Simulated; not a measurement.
# Zr7NbO16: results and run times by method

The system is a supercell of composition Zr7NbO16 with a charge of −1 per cell. A run at the HSE06 level (24 atoms, 1×1×1 shifted k mesh) took 51 s, on one NVIDIA H100 GPU and 2 threads of an AMD EPYC 7R13 (Zen 3), building on an earlier run. Every run below took under a minute.

Cell: 24 atoms, edges of 7.358 Å, angles of 121°, 121° and 88.2°, 11.55 Å³ per atom. Single points with forces, run with an electronic-structure code. Settings: a 1×1×1 shifted k mesh; spin-polarised; total moment held. Hardware for each run: one NVIDIA H100 GPU and 2 threads of an AMD EPYC 7R13 (Zen 3).

| Method | Basis | Gap (eV) | Largest force (eV/Å) | Net moment (μB) | Wall time | Notes |
| --- | --- | --- | --- | --- | --- | --- |
| PBE | PAW (an earlier set), 550 eV | 0.92 | 0.004 | 2.00 | 13 s |  |
| r²SCAN | PAW (an earlier set), 500 eV | 1.44 | 0.123 | 2.00 | 13 s |  |
| HSE06 | PAW (an earlier set), 420 eV | 2.58 | 0.201 | 2.00 | 51 s | started from an earlier run; also populations, field gradients and analysis of states |

No ratio to PBE is drawn for r²SCAN or HSE06, since the runs differ in settings.

Each time is the wall time of a single run on a host shared with other jobs, which makes it rough. Other jobs may have used the GPU too. The program was a development build of December 2026, and later builds may differ in speed. With spin, its times can include a search for a lower state. Gaps lie between the cell's highest filled and lowest empty level on the k mesh. The 1×1×1 mesh is coarse, and a denser one would cost more. The results hold for the settings shown, and need not be converged.
